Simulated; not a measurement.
# The cost of calculations on CH9W

CH9W has 11 atoms, and is taken here as neutral and with spin multiplicity 2. A geometry optimisation at the B3LYP-D4/def2-SVP level (91 basis functions) took 21 s, on 2 threads of an Arm Neoverse V1.

Neighbour distances at the start: W–H 1.69 to 1.73 Å, C–H 1.10 Å. No bond of normal length joins WH5 and CH4, which come within 2.57 Å. Geometry optimisation, computed with an electronic-structure code. Settings: def2-SVP (91 functions); unrestricted; core potential. B3LYP-D4 took 21 s on 2 threads of an Arm Neoverse V1. Result: energy −110.47930 hartree, dipole 1.21 D.

Neighbour distances at the start: W–H 1.67 to 1.73 Å, C–H 1.09 to 1.10 Å. No bond of normal length joins WH5 and CH4, which come within 2.65 Å. Geometry optimisation, computed with an electronic-structure code. Settings: def2-SVP (91 functions); unrestricted; core potential. HF took 15 s on 2 threads of an Intel Xeon 6975P-C (Granite Rapids). Result: energy −109.30698 hartree, dipole 1.29 D.

The B3LYP-D4 run was launched with `dft run input.yaml --threads 2 --pin off --max-ram 3072MiB --backend cpu --events-out ev --progress --plain --runs-dir out`.

Each time is the wall time of a single run on a host shared with other jobs, which makes it rough. The times of the program are those of a development build of December 2026. Unless noted, its times include a search for a lower state from other starts. The results hold for the settings shown, and need not be converged.
